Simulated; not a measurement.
# C4B2 at 12 levels of theory: results, times and hardware

C4B2 has 6 atoms, and is taken here as neutral and with spin multiplicity 1. A run at the CCSD(T)/def2-TZVPP level (186 basis functions) took 28 s, on 4 threads of an Arm Neoverse V2, building on an earlier run.

Neighbour distances: C–C 1.24 to 1.29 Å, B–C 1.38 to 1.56 Å. Single points, computed with an electronic-structure code. Settings: no search from other starts; started from an earlier run. Each run used 4 threads of an Arm Neoverse V2.

| Method | Basis | Energy (hartree) | Correlation energy (hartree) | HOMO–LUMO gap (eV) | Dipole (D) | Wall time | Notes |
| --- | --- | --- | --- | --- | --- | --- | --- |
| PBE-D4 | def2-TZVP (186 functions) | −201.58677 | – | 0.78 | – | 1.1 s |  |
| revPBE-D4 | def2-TZVP (186 functions) | −201.83125 | – | 0.86 | – | 1.1 s |  |
| B97M-V | def2-TZVP (186 functions) | −201.90301 | – | 1.34 | – | 3.8 s |  |
| r²SCAN-D4 | def2-TZVP (186 functions) | −201.72704 | – | 1.15 | 1.99 | 2.3 s | also forces |
| HF | def2-TZVP (186 functions) | −200.59899 | – | 9.46 | – | 1.2 s |  |
| CAM-B3LYP-D4 | def2-TZVP (186 functions) | −201.73002 | – | 5.41 | – | 1.6 s |  |
| PBE0-D4 | def2-TZVP (186 functions) | −201.58671 | – | 2.87 | – | 1.2 s |  |
| ωB97M-V | def2-TZVP (186 functions) | −201.79352 | – | 7.25 | – | 4.5 s |  |
| PBE-QIDH | def2-TZVP (186 functions) | −201.53654 | – | – | – | 2.3 s | 6 frozen orbitals |
| MP2 | def2-TZVP (186 functions) | −201.31217 | −0.71317 | – | – | 1.4 s | 6 frozen orbitals |
| RPA@PBE | def2-TZVP (186 functions) | −201.71769 | −1.18102 | – | – | 6.0 s | 6 frozen orbitals |
| CCSD(T) | def2-TZVPP (186 functions) | −201.38577 | −0.78677 | – | – | 28 s | 6 frozen orbitals |

No ratio to PBE-D4/def2-TZVP is drawn for the higher levels, because of different settings or a start from an earlier run.

The CCSD(T)/def2-TZVPP run was launched with `dft run in.yaml --threads 4 --pin off --events-out ev --progress --plain --max-ram 3916MiB`.

Each time is the wall time of a single run on a shared host, where other jobs can slow it. The program was a development build of December 2026, and later builds may differ in speed. The results hold for the settings shown, and need not be converged.
